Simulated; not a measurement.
C18H8F6S4: results and run times by method

C18H8F6S4 (SMILES FC(F)(F)c1ccc(-c2ccc(-c3ccc(-c4ccc(C(F)(F)F)s4)s3)s2)s1) has 36 atoms, and is taken here as neutral and with spin multiplicity 1. A run at the PBE0-D4/def2-TZVP level (940 basis functions) took 17 s, on one NVIDIA H100 GPU and 2 threads of an AMD EPYC 7R13 (Zen 3), building on an earlier run. Every run below took under a minute.

Neighbour distances: C–S 1.74 to 1.75 Å, C–F 1.35 to 1.36 Å, C–C 1.38 to 1.50 Å, C–H 1.10 Å. Single points, run with an electronic-structure code. Settings: def2-TZVP (940 functions); no search from other starts; density fitting; started from an earlier run. Each one ran with one NVIDIA H100 GPU and 2 threads of an AMD EPYC 7R13 (Zen 3).

Method     Energy (hartree)  HOMO–LUMO gap (eV)  Dipole (D)  Wall time  Notes
PBE-D4     −2881.12626       1.83                3.32        15 s       also forces
r²SCAN-D4  −2882.44406       1.96                3.55        13 s       also forces
PBE0-D4    −2881.26458       3.15                –           17 s

No ratio to PBE-D4 is drawn for r²SCAN-D4 or PBE0-D4, because of different settings or a start from an earlier run.

The PBE0-D4 run was launched with:
    dft run in.yaml --threads 2 --pin off --events-out ev --progress --plain --max-ram 32768MiB --backend cuda --devices 0, --max-vram 18GiB

Each time is the wall time of a single run on a shared host, where other jobs can slow it. Other jobs may have used the GPU too. The times of the program are those of a development build of December 2026. Results belong to these settings; their convergence is not shown here.
